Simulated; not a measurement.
# SrBrF: results and run times by method

The system is a crystal of composition SrBrF. A relaxation of cell and atoms at the r²SCAN+rVV10 level (6 atoms, 6×6×4 k mesh) needed 99 s, on 2 threads of an Intel Xeon at 2.5 GHz (Skylake/Cascade Lake).

Starting cell: 6 atoms, space group P6_3/mmc, edges of 4.612, 4.612 and 6.993 Å, angles of 90°, 90° and 120°, 21.47 Å³ per atom. Relaxation of cell and atoms, computed with an electronic-structure code. Settings: plane waves to 500 eV with PAW; a 6×6×4 k mesh; no spin polarisation. r²SCAN+rVV10 took 99 s on 2 threads of an Intel Xeon at 2.5 GHz (Skylake/Cascade Lake). Result: relaxed volume 21.73 Å³/atom, gap 2.67 eV.

Starting cell: 6 atoms, space group P1, edges of 4.590, 4.585 and 7.026 Å, angles of 89.6°, 89.9° and 120.9°, 21.15 Å³ per atom. Relaxation of cell and atoms, computed with an electronic-structure code. Settings: plane waves to 420 eV with PAW; a 6×6×4 k mesh; no spin polarisation. PBEsol took 11 min on 2 threads of an Intel Xeon at 2.5 GHz (Skylake/Cascade Lake). Result: relaxed volume 26.39 Å³/atom, gap 4.33 eV.

The r²SCAN+rVV10 run was launched with `dft run input.yaml --threads 2 --pin off --max-ram 2211MiB --backend cpu --events-out ev --progress --plain --runs-dir out`.

Each time is the wall time of a single run on a shared host, where other jobs can slow it. The program was a development build of December 2026, and later builds may differ in speed. Gaps are read on the k mesh, which can miss the band edges. The results hold for the settings shown, and need not be converged.
